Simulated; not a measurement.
# The cost of calculations on C3H7AlBN

C3H7AlBN has 13 atoms, and is taken here as neutral and with spin multiplicity 1. A run at the CCSD(T)/def2-SVP level (123 basis functions) finished in 6.3 s, on 2 threads of an Intel Xeon 6975P-C (Granite Rapids).

Neighbour distances include: Al–N 1.80 Å, Al–C 1.94 Å, C–N 1.19 Å, C–C 1.34 Å. Single points, run with an electronic-structure code. Each run used 2 threads of an Intel Xeon 6975P-C (Granite Rapids).

| Method | Basis | Energy (hartree) | Correlation energy (hartree) | Wall time | Notes |
| --- | --- | --- | --- | --- | --- |
| MP2 | def2-TZVPP (295 functions) | −439.67982 | −0.85539 | 5.4 s | 10 frozen orbitals |
| CCSD(T) | def2-SVP (123 functions) | −439.30043 | −0.78216 | 6.3 s | 10 frozen orbitals |

No ratio is drawn from the two times, since the runs differ in settings.

Another geometry was used too. Neighbour distances include: Al–N 1.79 Å, Al–C 1.98 Å, C–N 1.20 Å, C–C 1.31 Å. Single point, computed with an electronic-structure code. Settings: def2-SVP (123 functions); no search from other starts. r²SCAN-D4 took 1.1 s on 2 threads of an Intel Xeon 6975P-C (Granite Rapids). Result: energy −440.18134 hartree, HOMO–LUMO gap 3.54 eV.

The CCSD(T)/def2-SVP run was launched with `dft run input.yaml --threads 2 --pin off --max-ram 5220MiB --events-out events.jsonl --progress --plain --runs-dir runs`.

Each time is the wall time of a single run on a host shared with other jobs, which makes it rough. The program was a development build of December 2026, and later builds may differ in speed. Unless noted, its times include a search for a lower state from other starts. The results hold for the settings shown, and need not be converged.
